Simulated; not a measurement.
# How long does CCSD(T) take for C2H5GaO2?

C2H5GaO2 has 10 atoms, and is taken here as neutral and with spin multiplicity 1. A run at the CCSD(T)/def2-TZVPP level (242 basis functions) took 3.3 min, on 4 threads of an Arm Neoverse V2. Every run below took under five minutes.

Neighbour distances: Ga–O 1.82 Å, Ga–C 1.93 to 2.28 Å, C–O 1.42 Å, C–H 1.09 to 1.10 Å. Single points, computed with an electronic-structure code. Each one ran with 4 threads of an Arm Neoverse V2.

| Method | Basis | Energy (hartree) | Correlation energy (hartree) | HOMO–LUMO gap (eV) | Dipole (D) | Wall time | Notes |
| --- | --- | --- | --- | --- | --- | --- | --- |
| LDA | def2-TZVPP (242 functions) | −2149.81780 | – | 4.64 | – | 1.1 s |  |
| BLYP-D4 | def2-TZVPP (242 functions) | −2154.67068 | – | 4.70 | – | 2.0 s |  |
| B97M-V | def2-TZVPP (242 functions) | −2154.23231 | – | 5.12 | – | 9.5 s |  |
| r²SCAN-D4 | def2-TZVPP (242 functions) | −2154.52005 | – | 5.25 | 3.14 | 4.7 s | also forces |
| HSE06-D4 | def2-TZVPP (242 functions) | −2154.13196 | – | 6.13 | – | 3.0 s |  |
| PBE0-D4 | def2-TZVPP (242 functions) | −2154.14391 | – | 6.90 | – | 2.6 s |  |
| r²SCANh-D4 | def2-TZVPP (242 functions) | −2154.49502 | – | 6.05 | – | 5.5 s |  |
| B2PLYP | def2-TZVPP (242 functions) | −2154.11637 | – | – | – | 5.0 s | 13 frozen orbitals |
| MP2 | def2-QZVPP (467 functions) | −2153.13782 | −1.34866 | – | – | 21 s | 13 frozen orbitals |
| RPA@PBE | def2-TZVPP (242 functions) | −2153.27613 | −1.61925 | – | – | 6.0 s | 13 frozen orbitals |
| CCSD(T) | def2-TZVPP (242 functions) | −2152.83554 | −1.09721 | – | – | 3.3 min | 13 frozen orbitals |

On like hardware and at like settings, B2PLYP/def2-TZVPP took about 4.3 times as long as LDA/def2-TZVPP, RPA@PBE/def2-TZVPP about 5.2 times and CCSD(T)/def2-TZVPP about 170 times. No ratio to LDA/def2-TZVPP is drawn for r²SCAN-D4/def2-TZVPP or MP2/def2-QZVPP, since the runs differ in settings.

The CCSD(T)/def2-TZVPP run was launched with `dft run in.yaml --threads 4 --pin off --events-out ev --progress --plain --max-ram 10444MiB`.

Times are wall-clock times, each measured once on a host shared with other jobs, which makes it rough. The times of the program are those of a development build of December 2026. Unless noted, its times include a search for a lower state from other starts. The results hold for the settings shown, and need not be converged.
